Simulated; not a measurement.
# Si2HOClF2: results and run times by method

Si2HOClF2 (SMILES O=[Si](Cl)[SiH](F)F) has 7 atoms, and is taken here as neutral and with spin multiplicity 1. A run at the r²SCAN-D4/def2-SVP level (101 basis functions) needed 1.5 s, on 1 thread of an Intel Xeon 6975P-C (Granite Rapids). Every run below took under ten seconds.

Neighbour distances include: Si–Cl 2.00 Å, Si–Si 2.28 Å, Si–F 1.60 Å, Si–O 1.51 Å. Single points, computed with an electronic-structure code. Each run used 1 thread of an Intel Xeon 6975P-C (Granite Rapids).
- r²SCAN-D4 (def2-SVP, 101 functions; no search from other starts): 1.5 s; energy −1314.11273 hartree, HOMO–LUMO gap 4.01 eV
- HF (STO-3G, 43 functions): 0.26 s; energy −1296.32130 hartree

No cost ratio is given, since the runs differ in settings.

The r²SCAN-D4/def2-SVP run was launched with `dft run input.yaml --threads 1 --pin off --max-ram 2610MiB --events-out events.jsonl --progress --plain --runs-dir runs`.

Times are wall-clock times, each measured once on a host shared with other jobs, which makes it rough. The program was a development build of December 2026, and later builds may differ in speed. Unless noted, its times include a search for a lower state from other starts. The results hold for the settings shown, and need not be converged.
